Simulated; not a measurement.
# What PBE and PBE0 cost for Ag3H3

Ag3H3 has 6 atoms, and is taken here with a charge of −1 and with spin multiplicity 2. A run at the PBE0-D4/def2-TZVPD level (147 basis functions) took 6.5 s, on 4 threads of an Intel Xeon at 2.6 GHz, building on an earlier run.

Neighbour distances: Ag–Ag 2.72 Å, Ag–H 1.85 Å. Single points, computed with an electronic-structure code. Settings: def2-TZVPD (147 functions); unrestricted; no search from other starts; core potential; started from an earlier run. Each run used 4 threads of an Intel Xeon at 2.6 GHz.
- PBE-D4: 6.5 s; energy −442.85682 hartree
- r²SCAN-D4: 13 s; energy −442.96692 hartree
- PBE0-D4: 6.5 s; energy −442.78846 hartree

No ratio to PBE-D4 is drawn for r²SCAN-D4 or PBE0-D4, because of a start from an earlier run. The highest filled level lies above zero in at least one run, where the extra charge is then held only by the finite basis.

The PBE0-D4 run was launched with `dft run in.yaml --threads 4 --pin off --events-out ev --progress --plain --max-ram 3916MiB`.

Times are wall-clock times, each measured once on a shared host, where other jobs can slow it. The program was a development build of December 2026, and later builds may differ in speed. Results belong to these settings; their convergence is not shown here.
